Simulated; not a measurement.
# CH4Cl2OSi: results and run times by method

CH4Cl2OSi has 9 atoms, and is taken here as neutral and with spin multiplicity 1. A run at the CCSD(T)/def2-TZVPP level (244 basis functions) took 4.3 s, on one NVIDIA H100 GPU and 4 threads of an AMD EPYC 7R13 (Zen 3). Every run below took under a minute.

Neighbour distances include: Si–Cl 2.05 Å, Si–O 1.63 Å, Si–C 1.84 Å, O–H 0.96 Å. The geometry need not be a minimum. Single points, run with an electronic-structure code.

| Method | Basis | Energy (hartree) | Correlation energy (hartree) | HOMO–LUMO gap (eV) | Wall time | Hardware | Notes |
| --- | --- | --- | --- | --- | --- | --- | --- |
| LDA | def2-TZVPP (244 functions) | −1320.85465 | – | – | 1.2 s | 4 threads, AMD EPYC 7R13 (Zen 3) |  |
| PBE-D4 | def2-TZVPP (244 functions) | −1325.24686 | – | – | 1.7 s | 4 threads, AMD EPYC 7R13 (Zen 3) |  |
| B97M-V | def2-TZVPP (244 functions) | −1325.57220 | – | – | 6.0 s | 4 threads, AMD EPYC 7R13 (Zen 3) |  |
| r²SCAN-D4 | def2-TZVPP (244 functions) | −1325.76091 | – | – | 3.4 s | 4 threads, AMD EPYC 7R13 (Zen 3) |  |
| B3LYP-D4 | def2-TZVPP (244 functions) | −1325.96705 | – | – | 2.7 s | 4 threads, AMD EPYC 7R13 (Zen 3) |  |
| PBE0-D4 | def2-TZVPP (244 functions) | −1325.35775 | – | 9.59 | 3.1 s | 4 threads, AMD EPYC 7R13 (Zen 3) |  |
| ωB97M-V | def2-TZVPP (244 functions) | −1325.79786 | – | – | 7.0 s | 4 threads, AMD EPYC 7R13 (Zen 3) |  |
| B2PLYP | def2-TZVPP (244 functions) | −1325.43849 | – | – | 4.6 s | 4 threads, AMD EPYC 7R13 (Zen 3) | 17 frozen orbitals |
| MP2 | def2-QZVPP (444 functions) | −1324.30012 | −0.99167 | – | 4.3 s | 1 × NVIDIA H100 + 4 threads, AMD EPYC 7R13 (Zen 3) | 17 frozen orbitals |
| RPA@PBE | def2-TZVPP (244 functions) | −1324.68495 | −1.47589 | – | 4.1 s | 4 threads, AMD EPYC 7R13 (Zen 3) | 17 frozen orbitals |
| CCSD(T) | def2-TZVPP (244 functions) | −1324.26682 | −0.99861 | – | 4.3 s | 1 × NVIDIA H100 + 4 threads, AMD EPYC 7R13 (Zen 3) | 17 frozen orbitals |

On like hardware and at like settings, ωB97M-V/def2-TZVPP took about 4.2 times as long as PBE-D4/def2-TZVPP, B2PLYP/def2-TZVPP about 2.8 times and RPA@PBE/def2-TZVPP about 2.5 times. No ratio to PBE-D4/def2-TZVPP is drawn for MP2/def2-QZVPP or CCSD(T)/def2-TZVPP, since the runs differ in hardware or settings.

Neighbour distances at the start include: Si–Cl 2.05 Å, Si–O 1.63 Å, Si–C 1.84 Å, O–H 0.96 Å. Geometry optimisation, computed with an electronic-structure code. Settings: def2-TZVP (197 functions). PBE0-D4 took 17 s on one NVIDIA H100 GPU and 4 threads of an AMD EPYC 7R13 (Zen 3). Result: energy −1325.35491 hartree, dipole 1.02 D.

The CCSD(T)/def2-TZVPP run was launched with `dft run in.yaml --threads 4 --pin off --events-out ev --progress --plain --max-ram 66560MiB --backend cuda --devices 0, --max-vram 37GiB`.

Each time is the wall time of a single run on a host shared with other jobs, which makes it rough. Other jobs may have used the GPU too. The times of the program are those of a development build of December 2026. Unless noted, its times include a search for a lower state from other starts. The results hold for the settings shown, and need not be converged.
